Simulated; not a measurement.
# What PBE and r²SCAN cost for LuIn2O2Br

The system is a crystal of composition LuIn2O2Br. A run at the r²SCAN level (6 atoms, 10×10×4 k mesh) finished in 69 s, on 1 thread of an Intel Xeon at 2.7 GHz. Every run below took under five minutes.

Cell: 6 atoms, space group P4mm, edges of 3.859, 3.859 and 8.943 Å, angles of 90°, 22.20 Å³ per atom. Single points, run with an electronic-structure code. Settings: a 10×10×4 k mesh; no spin polarisation. Each one ran with 1 thread of an Intel Xeon at 2.7 GHz.

| Method | Basis | Gap (eV) | Pressure (GPa) | Largest force (eV/Å) | Wall time | Notes |
| --- | --- | --- | --- | --- | --- | --- |
| PBE | PAW, 420 eV | 0.34 | – | – | 1.8 min | started from an earlier run; also bands on a path |
| r²SCAN | PAW, 500 eV | 0.41 | −2.3 | 0.418 | 69 s | also forces and stress |

No cost ratio is given, since the runs differ in settings.

The r²SCAN run was launched with `dft run input.yaml --threads 1 --pin off --max-ram 2560MiB --backend cpu --events-out ev --progress --plain --runs-dir out`.

Times are wall-clock times, each measured once on a shared host, where other jobs can slow it. The times of the program are those of a development build of December 2026. Gaps are read on the k mesh, which can miss the band edges. The results hold for the settings shown, and need not be converged.
